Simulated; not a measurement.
# How long does CCSD(T) take for AlSiNH6Te?

AlSiNH6Te (SMILES [SiH3][NH][AlH][TeH]) has 10 atoms, and is taken here as neutral and with spin multiplicity 1. A run at the CCSD(T)/def2-TZVPP level (249 basis functions) took 1.8 min, on 4 threads of an Intel Xeon Platinum 8488C (Sapphire Rapids). Every run below took under five minutes.

Neighbour distances include: Al–Te 2.53 Å, Si–N 1.73 Å, Al–N 1.78 Å, Te–H 1.66 Å. Single points, computed with an electronic-structure code. Settings: core potential. Hardware for each run: 4 threads of an Intel Xeon Platinum 8488C (Sapphire Rapids).

| Method | Basis | Energy (hartree) | Correlation energy (hartree) | HOMO–LUMO gap (eV) | Dipole (D) | Wall time | Notes |
| --- | --- | --- | --- | --- | --- | --- | --- |
| PBE-D4 | def2-TZVPP (249 functions) | −858.06789 | – | 4.12 | 1.10 | 2.1 s | also forces |
| r²SCAN-D4 | def2-TZVPP (249 functions) | −858.45605 | – | 4.66 | 1.20 | 3.1 s | also forces |
| B3LYP-D4 | def2-TZVPP (249 functions) | −858.59030 | – | 5.46 | 1.19 | 3.5 s | also forces |
| PBE0-D4 | def2-TZVPP (249 functions) | −858.14703 | – | 5.85 | – | 2.2 s |  |
| ωB97X-V | def2-TZVPP (249 functions) | −858.31676 | – | 9.86 | – | 5.5 s |  |
| B2PLYP | def2-TZVPP (249 functions) | −857.97505 | – | – | – | 6.0 s | 15 frozen orbitals |
| MP2 | def2-QZVPP (459 functions) | −857.03202 | −1.07474 | – | – | 15 s | 15 frozen orbitals |
| CCSD(T) | def2-TZVPP (249 functions) | −856.86484 | −0.92855 | – | – | 1.8 min | 15 frozen orbitals |

With matching settings and hardware, r²SCAN-D4/def2-TZVPP took about 1.5 times as long as PBE-D4/def2-TZVPP, and B3LYP-D4/def2-TZVPP about 1.7 times. No ratio to PBE-D4/def2-TZVPP is drawn for the other higher levels, since the runs differ in settings.

The CCSD(T)/def2-TZVPP run was launched with `dft run in.yaml --threads 4 --pin off --events-out ev --progress --plain --max-ram 10444MiB`.

Each time is the wall time of a single run on a host shared with other jobs, which makes it rough. The program was a development build of December 2026, and later builds may differ in speed. Unless noted, its times include a search for a lower state from other starts. The results hold for the settings shown, and need not be converged.
